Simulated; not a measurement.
# The cost of calculations on CH9O2PSi3

CH9O2PSi3 (SMILES P[SiH]1CO[SiH2][SiH2]O1) has 16 atoms, and is taken here as neutral and with spin multiplicity 1. A run at the CCSD(T)/def2-SVP level (159 basis functions) finished in 40 s, on 4 threads of an Arm Neoverse V1. Every run below took under a minute.

Neighbour distances include: Si–P 2.28 Å, Si–Si 2.38 Å, Si–O 1.67 to 1.68 Å, Si–C 1.91 Å. Single points, computed with an electronic-structure code. Each run used 4 threads of an Arm Neoverse V1.
- MP2 (def2-TZVPP, 387 functions; 23 frozen orbitals): 16 s; energy −1401.77256 hartree, correlation energy −1.14944 hartree
- CCSD(T) (def2-SVP, 159 functions; 23 frozen orbitals): 40 s; energy −1400.96813 hartree, correlation energy −1.01712 hartree

No cost ratio is given, since the runs differ in settings.

Another geometry was used too. Neighbour distances include: Si–P 2.24 Å, Si–Si 2.31 Å, Si–O 1.62 to 1.66 Å, Si–C 1.92 Å. Single point, computed with an electronic-structure code. Settings: def2-SVP (159 functions); no search from other starts. r²SCAN-D4 took 2.9 s on 4 threads of an Arm Neoverse V1. Result: energy −1403.16110 hartree.

The CCSD(T)/def2-SVP run was launched with `dft run input.yaml --threads 4 --pin off --max-ram 7830MiB --events-out events.jsonl --progress --plain --runs-dir runs`.

Each time is the wall time of a single run on a shared host, where other jobs can slow it. The times of the program are those of a development build of December 2026. Unless noted, its times include a search for a lower state from other starts. Results belong to these settings; their convergence is not shown here.
